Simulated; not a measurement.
What r²SCAN and CCSD(T) cost for SnSiS

SnSiS (SMILES [S-][Si]#[Sn]) has 3 atoms, and is taken here with a charge of −1 and with spin multiplicity 2. A run at the CCSD(T)/def2-SVPD level (83 basis functions) finished in 39 s, on 1 thread of an AMD EPYC (Zen 3). Every run below took under a minute.

Neighbour distances: Sn–Si 2.44 Å, Si–S 2.04 Å. Single points, run with an electronic-structure code. Settings: unrestricted; core potential. Each run used 1 thread of an AMD EPYC (Zen 3).

Method   Basis                        Energy (hartree)  Correlation energy (hartree)  Wall time  Notes
PBE0     def2-TZVPD (145 functions)   −901.82881        –                             46 s       also forces
MP2      def2-TZVPPD (155 functions)  −900.46250        −0.57378                      55 s       14 frozen orbitals
CCSD(T)  def2-SVPD (83 functions)     −900.01875        −0.36676                      39 s       14 frozen orbitals

No ratio to PBE0/def2-TZVPD is drawn for MP2/def2-TZVPPD or CCSD(T)/def2-SVPD, since the runs differ in settings. ⟨S²⟩ of the unrestricted determinant reaches 1.24, against 0.75 for a pure spin state. The T1 diagnostic reaches 0.052, so coupled cluster is less dependable here than usual.

Another geometry was used too. Neighbour distances: Sn–Si 2.32 Å, Si–S 2.04 Å. Single point, computed with an electronic-structure code. Settings: def2-SVPD (83 functions); unrestricted; no search from other starts; core potential. r²SCAN-D4 took 12 s on 1 thread of an AMD EPYC (Zen 3). Result: energy −901.87782 hartree.

The highest filled level lies above zero in at least one run, where the extra charge is then held only by the finite basis.

The CCSD(T)/def2-SVPD run was launched with:
    dft run input.yaml --threads 1 --pin off --max-ram 2610MiB --events-out events.jsonl --progress --plain --runs-dir runs

Each time is the wall time of a single run on a host shared with other jobs, which makes it rough. The times of the program are those of a development build of December 2026. Unless noted, its times include a search for a lower state from other starts. The results hold for the settings shown, and need not be converged.
